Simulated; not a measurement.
# Timings for Ru2Al: PBE, B3LYP and more

Ru2Al has 3 atoms, and is taken here with a charge of +1 and with spin multiplicity 1. A run at the B3LYP-D4/def2-TZVP level (117 basis functions) took 11 s, on 4 threads of an Arm Neoverse N1, building on an earlier run. Every run below took under a minute.

Neighbour distances: Ru–Al 2.29 Å. Single points, run with an electronic-structure code. Settings: def2-TZVP (117 functions); no search from other starts; core potential; started from an earlier run. Each run used 4 threads of an Arm Neoverse N1.

| Method | Energy (hartree) | HOMO–LUMO gap (eV) | Wall time | Notes |
| --- | --- | --- | --- | --- |
| PBE-D4 | −431.74360 | – | 54 s | also forces |
| r²SCAN-D4 | −431.83728 | – | 23 s |  |
| B3LYP-D4 | −431.89078 | 1.32 | 11 s |  |
| PBE0-D4 | −431.64918 | 1.78 | 24 s |  |
| r²SCAN0-D4 | −431.71159 | 1.85 | 49 s |  |

No ratio to PBE-D4 is drawn for the higher levels, since the runs differ in settings.

The B3LYP-D4 run was launched with `dft run in.yaml --threads 4 --pin off --events-out ev --progress --plain --max-ram 3916MiB`.

Times are wall-clock times, each measured once on a host shared with other jobs, which makes it rough. The times of the program are those of a development build of December 2026. Results belong to these settings; their convergence is not shown here.
